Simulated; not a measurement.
# Nb2S3: results and run times by method

Nb2S3 has 5 atoms, and is taken here as neutral and with spin multiplicity 1. A run at the CCSD(T)/def2-TZVP level (191 basis functions) needed 2.6 min, on 4 threads of an Arm Neoverse V2, building on an earlier run. Every run below took under five minutes.

Neighbour distances: Nb–Nb 2.47 Å, Nb–S 2.19 to 2.45 Å. Single points, computed with an electronic-structure code. Settings: no search from other starts. Each one ran with 4 threads of an Arm Neoverse V2.

| Method | Basis | Energy (hartree) | Correlation energy (hartree) | HOMO–LUMO gap (eV) | Dipole (D) | Wall time | Notes |
| --- | --- | --- | --- | --- | --- | --- | --- |
| PBE-D4 | def2-TZVP (191 functions) | −1308.29588 | – | 0.48 | 4.50 | 3.3 s | core potential; started from an earlier run; also forces |
| revPBE-D4 | def2-TZVP (191 functions) | −1308.64640 | – | 0.53 | – | 2.6 s | core potential; started from an earlier run |
| r²SCAN-D4 | def2-TZVP (191 functions) | −1308.71551 | – | 0.81 | – | 7.0 s | core potential; started from an earlier run |
| HF | STO-3G (81 functions) | −8611.71517 | – | 8.40 | – | 1.1 s |  |
| PBE0-D4 | def2-TZVP (191 functions) | −1308.28887 | – | 2.25 | – | 5.5 s | core potential; started from an earlier run |
| r²SCANh-D4 | def2-TZVP (191 functions) | −1308.66292 | – | 1.47 | – | 7.5 s | core potential; started from an earlier run |
| B2PLYP | def2-TZVP (191 functions) | −1308.16000 | – | – | – | 7.5 s | 15 frozen orbitals; core potential; started from an earlier run |
| RPA@PBE | def2-TZVP (191 functions) | −1307.28528 | −1.93583 | – | – | 12 s | 15 frozen orbitals; core potential; started from an earlier run |
| CCSD(T) | def2-TZVP (191 functions) | −1306.83838 | −1.37424 | – | – | 2.6 min | 15 frozen orbitals; core potential; started from an earlier run |

No ratio to PBE-D4/def2-TZVP is drawn for the higher levels, since the runs differ in settings. The T1 diagnostic reaches 0.063, so coupled cluster is less dependable here than usual.

The CCSD(T)/def2-TZVP run was launched with `dft run in.yaml --threads 4 --pin off --events-out ev --progress --plain --max-ram 4787MiB`.

Times are wall-clock times, each measured once on a host shared with other jobs, which makes it rough. The program was a development build of December 2026, and later builds may differ in speed. Results belong to these settings; their convergence is not shown here.
